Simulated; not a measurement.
# The cost of calculations on C5H5FN2

C5H5FN2 (SMILES FCc1cnccn1) has 13 atoms, and is taken here as neutral and with spin multiplicity 1. A run at the r²SCAN-D4/def2-SVP level (137 basis functions) needed 1.9 s, on 4 threads of an Arm Neoverse V1.

Neighbour distances: C–F 1.37 Å, C–N 1.32 to 1.33 Å, C–C 1.39 to 1.50 Å, C–H 1.08 to 1.10 Å. Single points, run with an electronic-structure code. Each run used 4 threads of an Arm Neoverse V1.

| Method | Basis | Energy (hartree) | Wall time | Notes |
| --- | --- | --- | --- | --- |
| r²SCAN-D4 | def2-SVP (137 functions) | −402.34999 | 1.9 s | no search from other starts |
| HF | STO-3G (45 functions) | −395.40758 | 0.18 s |  |

No cost ratio is given, since the runs differ in settings.

The r²SCAN-D4/def2-SVP run was launched with `dft run input.yaml --threads 4 --pin off --max-ram 7830MiB --events-out events.jsonl --progress --plain --runs-dir runs`.

Each time is the wall time of a single run on a host shared with other jobs, which makes it rough. The program was a development build of December 2026, and later builds may differ in speed. Unless noted, its times include a search for a lower state from other starts. The results hold for the settings shown, and need not be converged.
